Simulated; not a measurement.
# C6H3ClO2S at 3 levels of theory: results, times and hardware

C6H3ClO2S (SMILES O=C1C=C(S)C(=O)C(Cl)=C1) has 13 atoms, and is taken here as neutral and with spin multiplicity 1. A run at the CCSD(T)/def2-SVP level (163 basis functions) finished in 3.5 min, on 2 threads of an Intel Xeon at 2.5 GHz (Skylake/Cascade Lake). Every run below took under five minutes.

Neighbour distances include: C–Cl 1.73 Å, C–S 1.76 Å, C–O 1.21 to 1.22 Å, C–C 1.35 to 1.50 Å. Single points, run with an electronic-structure code. Hardware for each run: 2 threads of an Intel Xeon at 2.5 GHz (Skylake/Cascade Lake).

| Method | Basis | Energy (hartree) | Correlation energy (hartree) | Wall time | Notes |
| --- | --- | --- | --- | --- | --- |
| MP2 | def2-TZVPP (374 functions) | −1237.57236 | −1.73473 | 88 s | 18 frozen orbitals |
| CCSD(T) | def2-SVP (163 functions) | −1236.59389 | −1.49227 | 3.5 min | 18 frozen orbitals |

No cost ratio is given, since the runs differ in settings.

Another geometry was used too. Neighbour distances include: C–Cl 1.71 Å, C–S 1.74 Å, C–O 1.21 to 1.22 Å, C–C 1.34 to 1.49 Å. Single point, computed with an electronic-structure code. Settings: def2-SVP (163 functions); no search from other starts. r²SCAN-D4 took 8.7 s on 2 threads of an Intel Xeon at 2.5 GHz (Skylake/Cascade Lake). Result: energy −1238.44442 hartree, HOMO–LUMO gap 1.98 eV.

The CCSD(T)/def2-SVP run was launched with `dft run input.yaml --threads 2 --pin off --max-ram 5220MiB --events-out events.jsonl --progress --plain --runs-dir runs`.

Each time is the wall time of a single run on a host shared with other jobs, which makes it rough. The times of the program are those of a development build of December 2026. Unless noted, its times include a search for a lower state from other starts. The results hold for the settings shown, and need not be converged.
